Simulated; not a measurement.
# How long does CCSD(T) take for CH4OSZn?

CH4OSZn (SMILES O[CH2][Zn][SH]) has 8 atoms, and is taken here as neutral and with spin multiplicity 1. A run at the CCSD(T)/def2-TZVPP level (224 basis functions) took 1.7 min, on 4 threads of an Arm Neoverse V1.

Neighbour distances include: Zn–S 2.18 Å, Zn–C 1.97 Å, C–O 1.42 Å, S–H 1.35 Å. Single points, computed with an electronic-structure code. Each run used 4 threads of an Arm Neoverse V1.

| Method | Basis | Energy (hartree) | Correlation energy (hartree) | HOMO–LUMO gap (eV) | Dipole (D) | Wall time | Notes |
| --- | --- | --- | --- | --- | --- | --- | --- |
| PBE-D4 | def2-TZVPP (224 functions) | −2292.83269 | – | 4.27 | 2.14 | 2.3 s | also forces |
| r²SCAN-D4 | def2-TZVPP (224 functions) | −2293.29633 | – | 4.80 | 2.20 | 5.0 s | also forces |
| PBE0-D4 | def2-TZVPP (224 functions) | −2292.88503 | – | 6.27 | – | 3.0 s |  |
| ωB97M-V | def2-TZVPP (224 functions) | −2293.23111 | – | 9.85 | 2.14 | 11 s | also forces |
| ωB97X-V | def2-TZVPP (224 functions) | −2293.12890 | – | 10.29 | – | 7.5 s |  |
| B2PLYP | def2-TZVPP (224 functions) | −2292.90335 | – | – | – | 4.7 s | 16 frozen orbitals |
| MP2 | def2-QZVPP (404 functions) | −2291.70335 | −1.18709 | – | – | 15 s | 16 frozen orbitals |
| CCSD(T) | def2-TZVPP (224 functions) | −2291.58353 | −1.12579 | – | – | 1.7 min | 16 frozen orbitals |

On like hardware and at like settings, r²SCAN-D4/def2-TZVPP took about 2.2 times as long as PBE-D4/def2-TZVPP, and ωB97M-V/def2-TZVPP about 4.5 times. No ratio to PBE-D4/def2-TZVPP is drawn for the other higher levels, since the runs differ in settings.

The CCSD(T)/def2-TZVPP run was launched with `dft run in.yaml --threads 4 --pin off --events-out ev --progress --plain --max-ram 10444MiB`.

Times are wall-clock times, each measured once on a shared host, where other jobs can slow it. The times of the program are those of a development build of December 2026. Unless noted, its times include a search for a lower state from other starts. The results hold for the settings shown, and need not be converged.
